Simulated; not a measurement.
# What PBEsol and HSE06 cost for Ga32N31F

The system is a supercell of composition Ga32N31F with a charge of +2 per cell. A run at the HSE06 level (64 atoms, 1×1×1 shifted k mesh) finished in 15 s, on one NVIDIA GB200 GPU and 8 threads of an Arm Neoverse V2.

Cell: 64 atoms, edges of 8.996 Å, angles of 90°, 11.38 Å³ per atom. Single point with forces, populations and analysis of states, run with an electronic-structure code. Settings: plane waves to 420 eV with PAW; a 1×1×1 shifted k mesh; no spin polarisation; symmetry off. HSE06 took 15 s on one NVIDIA GB200 GPU and 8 threads of an Arm Neoverse V2. Result: gap 4.11 eV, largest force 0.090 eV/Å.

Starting cell: 64 atoms, edges of 8.996 Å, angles of 90°, 11.38 Å³ per atom. Its atoms' positions may differ from those above. Relaxation of the atoms, computed with an electronic-structure code. Further output: populations. Settings: plane waves to 420 eV with PAW; a 1×1×1 shifted k mesh; no spin polarisation; symmetry off. PBEsol took 3.9 s on one NVIDIA GB200 GPU and 8 threads of an Arm Neoverse V2. Result: gap 2.79 eV.

The HSE06 run was launched with `dft run in.yaml --threads 8 --pin off --max-ram 118750MiB --runs-dir r --events-out ev --progress --plain --backend cuda --devices 0, --max-vram 170GiB`.

Each time is the wall time of a single run on a shared host, where other jobs can slow it. Other jobs may have used the GPU too. The program was a development build of December 2026, and later builds may differ in speed. Gaps lie between the cell's highest filled and lowest empty level on the k mesh. The 1×1×1 mesh is coarse, and a denser one would cost more. The results hold for the settings shown, and need not be converged.
